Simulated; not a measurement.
SiPH3F: results and run times by method

SiPH3F (SMILES F[SiH2][PH-]) has 6 atoms, and is taken here with a charge of −1 and with spin multiplicity 3, which need not be its ground state. A run at the PBE0/def2-TZVPD level (153 basis functions) needed 11 s, on 1 thread of an Intel Xeon 6975P-C (Granite Rapids).

Neighbour distances: Si–P 2.17 Å, Si–F 1.73 Å, P–H 1.45 Å, Si–H 1.52 Å. Single point, computed with an electronic-structure code. Settings: def2-TZVPD (153 functions); unrestricted. PBE0 took 11 s on 1 thread of an Intel Xeon 6975P-C (Granite Rapids). Result: energy −732.18557 hartree.

Another geometry was used too. Neighbour distances: Si–P 2.14 Å, Si–F 1.65 Å, P–H 1.36 Å, Si–H 1.47 Å. Single point, run with an electronic-structure code. Settings: def2-SVPD (95 functions); unrestricted; no search from other starts. r²SCAN-D4 took 3.3 s on 1 thread of an Intel Xeon 6975P-C (Granite Rapids). Result: energy −732.08756 hartree.

The highest filled level lies above zero in at least one run, where the extra charge is then held only by the finite basis.

The PBE0/def2-TZVPD run was launched with:
    dft run input.yaml --threads 1 --pin off --max-ram 2610MiB --events-out events.jsonl --progress --plain --runs-dir runs

Each time is the wall time of a single run on a host shared with other jobs, which makes it rough. The times of the program are those of a development build of December 2026. Unless noted, its times include a search for a lower state from other starts. Results belong to these settings; their convergence is not shown here.
